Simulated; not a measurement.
# WAl5 at 2 levels of theory: results, times and hardware

The system is a crystal of composition WAl5. A relaxation of cell and atoms at the r²SCAN level (12 atoms, 9×9×4 k mesh) finished in 4.5 min, on 1 thread of an Intel Xeon Platinum 8259CL (Cascade Lake). Every run below took under five minutes.

Starting cell: 12 atoms, space group P6_322, edges of 4.910, 4.910 and 8.894 Å, angles of 90°, 90° and 120°, 15.48 Å³ per atom. Relaxations of cell and atoms, run with an electronic-structure code. Settings: no spin polarisation.

| Method | Basis | k mesh | Relaxed volume (Å³/atom) | Gap (eV) | Wall time | Hardware |
| --- | --- | --- | --- | --- | --- | --- |
| PBE | PAW, 420 eV | 12×12×4 | 15.46 | none | 2.6 min | 1 thread, Arm Neoverse V1 |
| r²SCAN | PAW, 500 eV | 9×9×4 | 15.11 | none | 4.5 min | 1 thread, Intel Xeon Platinum 8259CL (Cascade Lake) |

No cost ratio is given, since the runs differ in hardware and settings.

The r²SCAN run was launched with `dft run input.yaml --threads 1 --pin off --max-ram 2560MiB --backend cpu --events-out ev --progress --plain --runs-dir out`.

Each time is the wall time of a single run on a shared host, where other jobs can slow it. The times of the program are those of a development build of December 2026. Results belong to these settings; their convergence is not shown here.
